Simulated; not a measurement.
# Timings for In20As20H2O: PBE, HSE06 and more

The system is a slab of composition In20As20H2O. A run at the HSE06-D3(BJ) level (43 atoms, 2×2×1 k mesh) finished in 2.9 min, on one NVIDIA H100 GPU and 2 threads of an AMD EPYC 7R13 (Zen 3). Every run below took under five minutes.

Cell: 43 atoms, edges of 8.567, 12.116 and 24.067 Å, angles of 90°. Single points, computed with an electronic-structure code. Settings: a 2×2×1 k mesh; no spin polarisation. Each one ran with one NVIDIA H100 GPU and 2 threads of an AMD EPYC 7R13 (Zen 3).

| Method | Basis | Gap (eV) | Largest force (eV/Å) | Wall time | Notes |
| --- | --- | --- | --- | --- | --- |
| LDA | PAW, 420 eV | 0.19 | 1.309 | 10 s | also forces |
| PBE | PAW, 420 eV | 0.30 | 1.229 | 7.8 s | also forces |
| r²SCAN | PAW, 500 eV | 0.53 | 1.236 | 13 s | also forces |
| HSE06-D3(BJ) | PAW, 420 eV | 0.82 | – | 2.9 min |  |

No ratio to PBE is drawn for r²SCAN or HSE06-D3(BJ), since the runs differ in settings. The gap is 0.52 eV wider with HSE06-D3(BJ) than with PBE. The forces show that the atoms are well away from equilibrium.

Each time is the wall time of a single run on a host shared with other jobs, which makes it rough. Other jobs may have used the GPU too. The program was a development build of December 2026, and later builds may differ in speed. Gaps lie between the cell's highest filled and lowest empty level on the k mesh. Results belong to these settings; their convergence is not shown here.
